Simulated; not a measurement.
# The cost of calculations on Cd2Se2

Cd2Se2 has 4 atoms, and is taken here as neutral and with spin multiplicity 3, which need not be its ground state. A run at the PBE0-D4/def2-TZVP level (176 basis functions) needed 17 s, on 4 threads of an Arm Neoverse V1. Every run below took under a minute.

Neighbour distances: Cd–Cd 2.80 Å, Cd–Se 2.56 Å. Single points, computed with an electronic-structure code. Settings: def2-TZVP (176 functions); unrestricted; no search from other starts; core potential. Each run used 4 threads of an Arm Neoverse V1.
- PBE-D4 (started from an earlier run): 5.0 s; energy −5137.98214 hartree
- r²SCAN-D4 (started from an earlier run): 15 s; energy −5138.77810 hartree
- PBE0-D4: 17 s; energy −5138.10039 hartree

No ratio to PBE-D4 is drawn for r²SCAN-D4 or PBE0-D4, because of different settings or a start from an earlier run.

The PBE0-D4 run was launched with `dft run in.yaml --threads 4 --pin off --events-out ev --progress --plain --max-ram 3916MiB`.

Times are wall-clock times, each measured once on a host shared with other jobs, which makes it rough. The times of the program are those of a development build of December 2026. Results belong to these settings; their convergence is not shown here.
